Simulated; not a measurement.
# What HF and r²SCAN cost for C2FO

C2FO (SMILES FC1=[C]O1) has 4 atoms, and is taken here as neutral and with spin multiplicity 2. A run at the r²SCAN-D4/def2-SVP level (56 basis functions) took 1.4 s, on 1 thread of an Intel Xeon Platinum 8488C (Sapphire Rapids). Every run below took under ten seconds.

Neighbour distances: C–F 1.28 Å, C–O 1.32 to 1.53 Å, C–C 1.34 Å. Single points, computed with an electronic-structure code. Settings: unrestricted. Hardware for each run: 1 thread of an Intel Xeon Platinum 8488C (Sapphire Rapids).

| Method | Basis | Energy (hartree) | Wall time | Notes |
| --- | --- | --- | --- | --- |
| r²SCAN-D4 | def2-SVP (56 functions) | −250.75436 | 1.4 s | no search from other starts |
| HF | STO-3G (20 functions) | −246.48218 | 0.18 s |  |

No cost ratio is given, since the runs differ in settings.

The r²SCAN-D4/def2-SVP run was launched with `dft run input.yaml --threads 1 --pin off --max-ram 2610MiB --events-out events.jsonl --progress --plain --runs-dir runs`.

Times are wall-clock times, each measured once on a shared host, where other jobs can slow it. The program was a development build of December 2026, and later builds may differ in speed. Unless noted, its times include a search for a lower state from other starts. Results belong to these settings; their convergence is not shown here.
